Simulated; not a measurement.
# What PBE and CCSD(T) cost for CH2NSi

CH2NSi has 5 atoms, and is taken here with a charge of +1 and with spin multiplicity 1. A run at the CCSD(T)/def2-TZVPP level (132 basis functions) finished in 7.0 s, on 2 threads of an Arm Neoverse V1. Every run below took under ten seconds.

Neighbour distances: Si–C 1.98 Å, C–N 1.14 Å, Si–H 1.52 Å, N–H 1.01 Å. Single points, run with an electronic-structure code. Settings: def2-TZVPP (132 functions). Hardware for each run: 2 threads of an Arm Neoverse V1.

| Method | Energy (hartree) | Correlation energy (hartree) | HOMO–LUMO gap (eV) | Wall time | Notes |
| --- | --- | --- | --- | --- | --- |
| PBE-D4 | −382.96702 | – | – | 0.95 s |  |
| r²SCAN-D4 | −383.13818 | – | – | 2.0 s |  |
| B3LYP-D4 | −383.25484 | – | – | 1.2 s |  |
| PBE0-D4 | −382.99034 | – | 3.98 | 1.1 s |  |
| ωB97M-V | −383.18180 | – | – | 3.6 s |  |
| CCSD(T) | −382.59440 | −0.46729 | – | 7.0 s | 7 frozen orbitals |

At the same numerical settings on the same kind of machine, ωB97M-V took about 1.8 times as long as r²SCAN-D4, and CCSD(T) about 3.5 times.

The CCSD(T) run was launched with `dft run in.yaml --threads 2 --pin off --events-out ev --progress --plain --max-ram 4352MiB`.

Each time is the wall time of a single run on a host shared with other jobs, which makes it rough. The times of the program are those of a development build of December 2026. Unless noted, its times include a search for a lower state from other starts. Results belong to these settings; their convergence is not shown here.
